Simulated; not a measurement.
# The cost of calculations on CH2F3Si

CH2F3Si (SMILES FC(F)(F)[SiH2]) has 7 atoms, and is taken here as neutral and with spin multiplicity 2. A run at the CCSD(T)/def2-TZVPP level (194 basis functions) finished in 2.0 min, on 4 threads of an Intel Xeon Platinum 8488C (Sapphire Rapids). Every run below took under five minutes.

Neighbour distances: Si–C 1.94 Å, C–F 1.34 to 1.35 Å, Si–H 1.48 Å. Single points, computed with an electronic-structure code. Settings: unrestricted. Each run used 4 threads of an Intel Xeon Platinum 8488C (Sapphire Rapids).

| Method | Basis | Energy (hartree) | Correlation energy (hartree) | Dipole (D) | Wall time | Notes |
| --- | --- | --- | --- | --- | --- | --- |
| BLYP-D4 | def2-TZVPP (194 functions) | −628.40656 | – | – | 1.4 s |  |
| revPBE-D4 | def2-TZVPP (194 functions) | −628.27616 | – | – | 1.4 s |  |
| B97M-V | def2-TZVPP (194 functions) | −628.24597 | – | – | 4.5 s |  |
| r²SCAN-D4 | def2-TZVPP (194 functions) | −628.26764 | – | 1.94 | 2.9 s | also forces |
| BHLYP-D4 | def2-TZVPP (194 functions) | −628.30535 | – | – | 2.0 s |  |
| HSE06-D4 | def2-TZVPP (194 functions) | −627.96597 | – | – | 2.4 s |  |
| PBE0-D4 | def2-TZVPP (194 functions) | −627.98657 | – | – | 2.2 s |  |
| B2PLYP | def2-TZVPP (194 functions) | −628.11954 | – | – | 3.1 s | 9 frozen orbitals |
| MP2 | def2-QZVPP (358 functions) | −627.51242 | −1.09310 | – | 11 s | 9 frozen orbitals |
| RPA@PBE | def2-TZVPP (194 functions) | −627.88866 | −1.56610 | – | 2.9 s | 9 frozen orbitals |
| CCSD(T) | def2-TZVPP (194 functions) | −627.45303 | −1.05711 | – | 2.0 min | 9 frozen orbitals |

No ratio to BLYP-D4/def2-TZVPP is drawn for the higher levels, because of different settings or searches for a lower state.

The CCSD(T)/def2-TZVPP run was launched with `dft run in.yaml --threads 4 --pin off --events-out ev --progress --plain --max-ram 10444MiB`.

Times are wall-clock times, each measured once on a host shared with other jobs, which makes it rough. The times of the program are those of a development build of December 2026. Unless noted, its times include a search for a lower state from other starts. Results belong to these settings; their convergence is not shown here.
